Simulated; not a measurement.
# What BLYP and CCSD(T) cost for CH5FNNbO

CH5FNNbO (SMILES [CH3][Nb]([NH2])(=[O])[F]) has 10 atoms, and is taken here as neutral and with spin multiplicity 1. A run at the CCSD(T)/def2-TZVPP level (250 basis functions) needed 5.4 min, on 4 threads of an Arm Neoverse V1.

Neighbour distances include: Nb–F 1.88 Å, Nb–O 1.69 Å, Nb–N 1.96 Å, Nb–C 2.16 Å. Single points, computed with an electronic-structure code. Settings: core potential. Each run used 4 threads of an Arm Neoverse V1.

| Method | Basis | Energy (hartree) | Correlation energy (hartree) | HOMO–LUMO gap (eV) | Dipole (D) | Wall time | Notes |
| --- | --- | --- | --- | --- | --- | --- | --- |
| BLYP-D4 | def2-TZVPP (250 functions) | −328.17112 | – | 4.33 | – | 2.6 s |  |
| revPBE-D4 | def2-TZVPP (250 functions) | −328.21525 | – | 4.39 | – | 2.4 s |  |
| B97M-V | def2-TZVPP (250 functions) | −328.16486 | – | 4.91 | – | 11 s |  |
| r²SCAN-D4 | def2-TZVPP (250 functions) | −328.13079 | – | 4.81 | 3.37 | 6.0 s | also forces |
| HSE06-D4 | def2-TZVPP (250 functions) | −327.90717 | – | 5.85 | – | 4.3 s |  |
| PBE0-D4 | def2-TZVPP (250 functions) | −327.92097 | – | 6.64 | – | 4.6 s |  |
| r²SCAN0-D4 | def2-TZVPP (250 functions) | −328.02991 | – | 6.94 | – | 6.5 s |  |
| B2PLYP | def2-TZVPP (250 functions) | −327.96245 | – | – | – | 8.5 s | 4 frozen orbitals |
| MP2 | def2-QZVPP (459 functions) | −327.67197 | −1.48286 | – | – | 30 s | 4 frozen orbitals |
| RPA@PBE | def2-TZVPP (250 functions) | −328.13078 | −2.04276 | – | – | 8.5 s | 4 frozen orbitals |
| CCSD(T) | def2-TZVPP (250 functions) | −327.58704 | −1.41497 | – | – | 5.4 min | 4 frozen orbitals |

At the same numerical settings on the same kind of machine, B2PLYP/def2-TZVPP took about 3.3 times as long as BLYP-D4/def2-TZVPP, RPA@PBE/def2-TZVPP about 3.3 times and CCSD(T)/def2-TZVPP about 120 times. No ratio to BLYP-D4/def2-TZVPP is drawn for r²SCAN-D4/def2-TZVPP or MP2/def2-QZVPP, since the runs differ in settings.

The CCSD(T)/def2-TZVPP run was launched with `dft run in.yaml --threads 4 --pin off --events-out ev --progress --plain --max-ram 10444MiB`.

Each time is the wall time of a single run on a shared host, where other jobs can slow it. The program was a development build of December 2026, and later builds may differ in speed. Unless noted, its times include a search for a lower state from other starts. The results hold for the settings shown, and need not be converged.
